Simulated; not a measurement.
# Timings for CdSi15C16: PBE, HSE06 and more

The system is a supercell of composition CdSi15C16 with a charge of +2 per cell. A run at the HSE06 level (32 atoms, 1×1×1 shifted k mesh) took 22 s, on one NVIDIA H100 GPU and 2 threads of an AMD EPYC 7R13 (Zen 3), building on an earlier run. Every run below took under a minute.

Cell: 32 atoms, edges of 7.586 Å, angles of 109.5°, 10.50 Å³ per atom. Single points with forces, run with an electronic-structure code. Settings: a 1×1×1 shifted k mesh; spin-polarised; total moment held. Hardware for each run: one NVIDIA H100 GPU and 2 threads of an AMD EPYC 7R13 (Zen 3).

| Method | Basis | Gap (eV) | Largest force (eV/Å) | Net moment (μB) | Wall time | Notes |
| --- | --- | --- | --- | --- | --- | --- |
| PBE | PAW (an earlier set), 550 eV | 0.12 | 0.038 | 2.00 | 3.4 s |  |
| r²SCAN | PAW (an earlier set), 500 eV | 0.31 | 0.071 | 2.00 | 3.3 s |  |
| HSE06 | PAW (an earlier set), 420 eV | – | 0.155 | – | 22 s | started from an earlier run; also populations, field gradients and analysis of states |

No ratio to PBE is drawn for r²SCAN or HSE06, since the runs differ in settings. At one k point in this cell, the results of HSE06 may be off.

Times are wall-clock times, each measured once on a host shared with other jobs, which makes it rough. Other jobs may have used the GPU too. The times of the program are those of a development build of December 2026. With spin, its times can include a search for a lower state. Gaps lie between the cell's highest filled and lowest empty level on the k mesh. The 1×1×1 mesh is coarse, and a denser one would cost more. The results hold for the settings shown, and need not be converged.
